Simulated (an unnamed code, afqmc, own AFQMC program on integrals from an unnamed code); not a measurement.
# Timings for CuCl: PBE, CCSD(T) and more

CuCl has 2 atoms, and is taken here with a charge of +1 and with spin multiplicity 4, which need not be its ground state. A run at the CCSD(T)/def2-QZVPP level (170 basis functions) finished in 47 s in the unnamed code, on one NVIDIA H100 GPU and 2 threads of an AMD EPYC 7R13 (Zen 3).

Neighbour distances: Cu–Cl 2.14 Å. Single points, computed with the unnamed code. Settings: unrestricted.

| Method | Basis | Energy (hartree) | Correlation energy (hartree) | Wall time | Hardware | Notes |
| --- | --- | --- | --- | --- | --- | --- |
| BLYP | def2-QZVPP (170 functions) | −2100.43573 | – | 20 s | 1 × NVIDIA H100 + 2 threads, AMD EPYC 7R13 (Zen 3) |  |
| PBE | def2-QZVPP (170 functions) | −2099.89910 | – | 21 s | 1 × NVIDIA H100 + 2 threads, AMD EPYC 7R13 (Zen 3) |  |
| B97M-V | def2-QZVPP (170 functions) | −2099.86311 | – | 54 s | 1 × NVIDIA H100 + 2 threads, AMD EPYC 7R13 (Zen 3) |  |
| r²SCAN | def2-QZVPP (170 functions) | −2100.28619 | – | 57 s | 1 × NVIDIA H100 + 2 threads, AMD EPYC 7R13 (Zen 3) |  |
| HF | def2-QZVPP (170 functions) | −2098.17125 | – | 54 s | 1 thread, AMD EPYC 7R13 (Zen 3) |  |
| B3LYP | def2-QZVPP (170 functions) | −2100.39179 | – | 7.5 s | 1 × NVIDIA H100 + 2 threads, AMD EPYC 7R13 (Zen 3) |  |
| PBE0 | def2-QZVPP (170 functions) | −2099.93452 | – | 8.0 s | 1 × NVIDIA H100 + 2 threads, AMD EPYC 7R13 (Zen 3) |  |
| ωB97M-V | def2-QZVPP (170 functions) | −2100.20693 | – | 17 s | 1 × NVIDIA H100 + 2 threads, AMD EPYC 7R13 (Zen 3) |  |
| B2PLYP | def2-QZVPP (170 functions) | −2099.92308 | – | 22 s | 1 × NVIDIA H100 + 2 threads, AMD EPYC 7R13 (Zen 3) | 14 frozen orbitals |
| RPA@PBE | def2-SVP (49 functions) | −2098.18785 | −0.66458 | 19 s | 1 thread, Arm Neoverse V1 | 14 frozen orbitals |
| CCSD(T) | def2-QZVPP (170 functions) | −2098.75687 | −0.58560 | 47 s | 1 × NVIDIA H100 + 2 threads, AMD EPYC 7R13 (Zen 3) | 14 frozen orbitals |
| CCSDT(Q) | def2-SVP (49 functions) | −2098.04273 | −0.32640 | 94 s | 1 thread, Arm Neoverse V1 | 14 frozen orbitals |

No ratio to PBE/def2-QZVPP is drawn for the higher levels, because of different hardware or settings or searches for a lower state.

The geometry is the same as above. Single point, computed with afqmc (an in-house AFQMC program). Settings: def2-SVP (49 functions); unrestricted; 17 correlated electrons; integrals made beforehand. AFQMC/CISD (phaseless, with the CISD trial state; statistical error 0.12 millihartree) result: energy −2098.04199 hartree.

The CCSD(T)/def2-QZVPP run was launched with `dft run in.yaml --threads 2 --pin off --events-out ev --progress --plain --max-ram 23808MiB --backend cuda --devices 0, --max-vram 18GiB`.

Times are wall-clock times, each measured once on a shared host, where other jobs can slow it. Other jobs may have used the GPU too. The unnamed code was a development build of December 2026, and later builds may differ in speed. Unless noted, its times include a search for a lower state from other starts. Results belong to these settings; their convergence is not shown here.
